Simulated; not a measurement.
# What r²SCAN and HSE06 cost for In32CP31

The system is a supercell of composition In32CP31 with a charge of −1 per cell. A run at the HSE06 level (64 atoms, 1×1×1 shifted k mesh) took 95 s, on one NVIDIA H100 GPU and 4 threads of an AMD EPYC 7R13 (Zen 3).

Cell: 64 atoms, edges of 11.756 Å, angles of 90°, 25.39 Å³ per atom. Single points with forces, populations and analysis of states, computed with an electronic-structure code. Settings: a 1×1×1 shifted k mesh; no spin polarisation; symmetry off. Each one ran with one NVIDIA H100 GPU and 4 threads of an AMD EPYC 7R13 (Zen 3).

| Method | Basis | Gap (eV) | Largest force (eV/Å) | Wall time |
| --- | --- | --- | --- | --- |
| r²SCAN | PAW, 500 eV | 2.02 | 0.024 | 21 s |
| HSE06 | PAW, 420 eV | 2.45 | 0.043 | 95 s |

No ratio is drawn from the two times, since the runs differ in settings.

The HSE06 run was launched with `dft run in.yaml --threads 4 --pin off --max-ram 61750MiB --runs-dir r --events-out ev --progress --plain --backend cuda --devices 0, --max-vram 37GiB`.

Times are wall-clock times, each measured once on a host shared with other jobs, which makes it rough. Other jobs may have used the GPU too. The program was a development build of December 2026, and later builds may differ in speed. Gaps lie between the cell's highest filled and lowest empty level on the k mesh. The results hold for the settings shown, and need not be converged.
